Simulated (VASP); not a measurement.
# Sr3MgSi2O8: results and run times by method

The system is a periodic cell of composition Sr3MgSi2O8. A run at the r²SCAN level (28 atoms, 5×5×2 k mesh) needed 8.1 min in VASP, on one NVIDIA H100 GPU and 4 MPI ranks on an AMD EPYC 7R13 (Zen 3).

Cell: 28 atoms, space group C2/c, edges of 5.526, 5.526 and 14.035 Å, angles of 90.8°, 90.8° and 59.8°, 13.23 Å³ per atom. Single points with forces, stress and field gradients, computed with VASP 6.6.1. Settings: a 5×5×2 k mesh; no spin polarisation. Each run used one NVIDIA H100 GPU and 4 MPI ranks on an AMD EPYC 7R13 (Zen 3).
- PBE (plane waves to 520 eV with PAW (Mg, O, Si, Sr_sv)): 6.7 min; gap 4.70 eV, pressure 0.7 GPa, largest force 1.142 eV/Å
- r²SCAN (plane waves to 580 eV with PAW (Mg, O, Si, Sr_sv)): 8.1 min; gap 5.40 eV, pressure −3.5 GPa, largest force 0.936 eV/Å

No cost ratio is given, since the runs differ in settings. The forces show that the atoms are well away from equilibrium. The time of r²SCAN includes a first step with PBE, which took 4.1 min. A busy host probably lengthened the run of PBE.

Each step of the r²SCAN run was launched with `mpirun -np 4 vasp_std > vasp.out`.

Times are wall-clock times, each measured once on a shared host, where other jobs can slow it. Other jobs may have used the GPU too. Gaps are read on the k mesh, which can miss the band edges. The results hold for the settings shown, and need not be converged.
